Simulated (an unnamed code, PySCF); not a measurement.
# SiH2Cl2F at 2 levels of theory: results, times and hardware

SiH2Cl2F has 6 atoms, and is taken here as neutral and with spin multiplicity 2. A run at the ωB97M-V/def2-TZVPP level (185 basis functions) took 1.7 min in PySCF, on 2 threads of an AMD EPYC (Zen 3).

Neighbour distances at the start: Si–Cl 2.16 Å, Si–F 1.95 Å, Si–H 1.47 to 1.49 Å. Geometry optimisation, computed with the unnamed code. Settings: 6-31G* (76 functions); unrestricted; BLYP-D4 on 2 threads of an Arm Neoverse N1. Result: energy −1310.91490 hartree, dipole 1.86 D.

Another geometry was used too. Neighbour distances: Si–Cl 2.05 to 2.08 Å, Si–F 1.98 Å, Si–H 1.48 to 1.69 Å. The geometry comes from a search for a transition state. Single point, run with PySCF 2.14.0. Settings: def2-TZVPP (185 functions); unrestricted; density fitting. ωB97M-V took 1.7 min on 2 threads of an AMD EPYC (Zen 3). Result: energy −1310.94269 hartree, dipole 0.62 D.

The ωB97M-V/def2-TZVPP run was launched with `python input.py`.

Each time is the wall time of a single run on a host shared with other jobs, which makes it rough. The results hold for the settings shown, and need not be converged.
